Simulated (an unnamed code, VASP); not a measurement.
SnI2: results and run times by method

The system is a slab of composition SnI2. A run at the HSE06 level (3 atoms, 6×6×1 k mesh) took 43 s in the unnamed code, on one NVIDIA H100 GPU and 2 threads of an AMD EPYC 7R13 (Zen 3).

Cell: 3 atoms, edges of 4.535, 4.535 and 30.510 Å, angles of 90°, 90° and 120°. Single points with forces, stress and bands on a path, run with the unnamed code. Settings: a 6×6×1 k mesh; no spin polarisation.

Method  Basis        Gap (eV)  Largest force (eV/Å)  Wall time  Hardware                                            Notes
PBE     PAW, 420 eV  2.07      0.078                 7.0 s      2 threads, AMD EPYC 7R13 (Zen 3)                    also fields on a grid
r²SCAN  PAW, 500 eV  2.38      0.000                 12 s       2 threads, AMD EPYC 7R13 (Zen 3)                    also fields on a grid
HF      PAW, 420 eV  7.72      0.459                 78 s       1 × NVIDIA H100 + 2 threads, AMD EPYC 7R13 (Zen 3)  also fields on a grid
HSE06   PAW, 420 eV  2.72      0.040                 43 s       1 × NVIDIA H100 + 2 threads, AMD EPYC 7R13 (Zen 3)  also fields on a grid
PBE0    PAW, 420 eV  3.37      0.038                 59 s       1 × NVIDIA H100 + 2 threads, AMD EPYC 7R13 (Zen 3)

No ratio to PBE is drawn for r²SCAN, HSE06 or PBE0, since the runs differ in hardware or settings. From PBE to HSE06 the gap goes from 2.07 to 2.72 eV.

Another structure of this composition, at the start: 3 atoms, edges of 4.576, 4.576 and 30.510 Å, angles of 90°, 90° and 120°. Relaxations of the atoms and part of the cell, run with the unnamed code. Settings: a 6×6×1 k mesh; no spin polarisation. Each run used one NVIDIA H100 GPU and 2 threads of an AMD EPYC 7R13 (Zen 3).

Method  Basis        Gap (eV)  Wall time  Notes
PBEsol  PAW, 420 eV  1.97      20 s       also fields on a grid
r²SCAN  PAW, 500 eV  2.38      16 s

No cost ratio is given, since the runs differ in settings.

Cell: 3 atoms, edges of 4.535, 4.535 and 30.510 Å, angles of 90°, 90° and 120°. Single points with forces and stress, run with VASP 6.6.1. Settings: a 6×6×1 k mesh; no spin polarisation.

Method   Basis                  Gap (eV)  Largest force (eV/Å)
PBE      PAW (I, Sn_d), 400 eV  2.07      0.079
r²SCAN   PAW (I, Sn_d), 440 eV  2.38      0.004
r²SCAN0  PAW (I, Sn_d), 440 eV  3.57      0.072

The starting cell is the same as just above. Relaxation of the atoms and part of the cell, run with the unnamed code. Settings: plane waves to 420 eV with PAW; a 6×6×1 k mesh; no spin polarisation. HSE06 took 2.8 min on one NVIDIA H100 GPU and 2 threads of an AMD EPYC 7R13 (Zen 3). Result: gap 2.69 eV.

Each step of the r²SCAN0 run was launched with:
    mpirun -np 1 vasp_std > vasp.out

Each time is the wall time of a single run on a shared host, where other jobs can slow it. Other jobs may have used the GPU too. The times of the unnamed code are those of a development build of December 2026. Gaps lie between the cell's highest filled and lowest empty level on the k mesh. Results belong to these settings; their convergence is not shown here.
